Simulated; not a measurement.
Timings for Si23O47Cl: PBE, HSE06 and more

The system is a supercell of composition Si23O47Cl with a charge of −1 per cell. A run at the HSE06 level (71 atoms, 1×1×1 k mesh) needed 47 s, on one NVIDIA H100 GPU and 4 threads of an AMD EPYC 7R13 (Zen 3), building on an earlier run. Every run below took under a minute.

Cell: 71 atoms, edges of 10.042, 10.042 and 11.019 Å, angles of 90°, 90° and 120°, 13.55 Å³ per atom. Single points with forces, run with an electronic-structure code. Settings: a 1×1×1 k mesh; spin-polarised; total moment held. Hardware for each run: one NVIDIA H100 GPU and 4 threads of an AMD EPYC 7R13 (Zen 3).

Method  Basis                         Gap (eV)  Largest force (eV/Å)  Net moment (μB)  Wall time  Notes
PBE     PAW (an earlier set), 420 eV  0.31      0.036                 2.00             2.9 s      started from an earlier run
r²SCAN  PAW (an earlier set), 500 eV  0.46      0.676                 2.00             5.5 s
HSE06   PAW (an earlier set), 420 eV  1.00      1.024                 2.00             47 s       started from an earlier run; also populations, field gradients and analysis of states

No ratio to PBE is drawn for r²SCAN or HSE06, since the runs differ in settings. From PBE to HSE06 the gap goes from 0.31 to 1.00 eV.

Times are wall-clock times, each measured once on a shared host, where other jobs can slow it. Other jobs may have used the GPU too. The program was a development build of December 2026, and later builds may differ in speed. With spin, its times can include a search for a lower state. Gaps lie between the cell's highest filled and lowest empty level on the k mesh. The 1×1×1 mesh is coarse, and a denser one would cost more. Results belong to these settings; their convergence is not shown here.
